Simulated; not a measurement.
What PBE and B3LYP cost for C3H8BNO

C3H8BNO (SMILES CBC1OC1N) has 14 atoms, and is taken here as neutral and with spin multiplicity 1. A geometry optimisation at the B3LYP/STO-3G level (38 basis functions) needed 44 s, on 1 thread of an Intel Xeon 6975P-C (Granite Rapids). Every run below took under five minutes.

Neighbour distances at the start include: C–O 1.41 to 1.48 Å, C–N 1.48 Å, C–C 1.45 Å, B–C 1.61 to 1.62 Å. Geometry optimisations, run with an electronic-structure code.

Method     Basis                     Energy (hartree)  Dipole (D)  Wall time  Hardware                                       Notes
PBE-D4     def2-SVP (124 functions)  −273.37520        4.06        36 s       4 threads, Arm Neoverse V2
r²SCAN-D4  STO-3G (38 functions)     −270.32684        4.33        81 s       1 thread, Arm Neoverse V2                      no search from other starts
B3LYP      STO-3G (38 functions)     −270.44461        4.33        44 s       1 thread, Intel Xeon 6975P-C (Granite Rapids)

No ratio to PBE-D4/def2-SVP is drawn for r²SCAN-D4/STO-3G or B3LYP/STO-3G, since the runs differ in hardware and settings.

The B3LYP/STO-3G run was launched with:
    dft run input.yaml --threads 1 --pin off --max-ram 2048MiB --backend cpu --events-out ev --progress --plain --runs-dir out

Each time is the wall time of a single run on a shared host, where other jobs can slow it. The program was a development build of December 2026, and later builds may differ in speed. Unless noted, its times include a search for a lower state from other starts. Results belong to these settings; their convergence is not shown here.
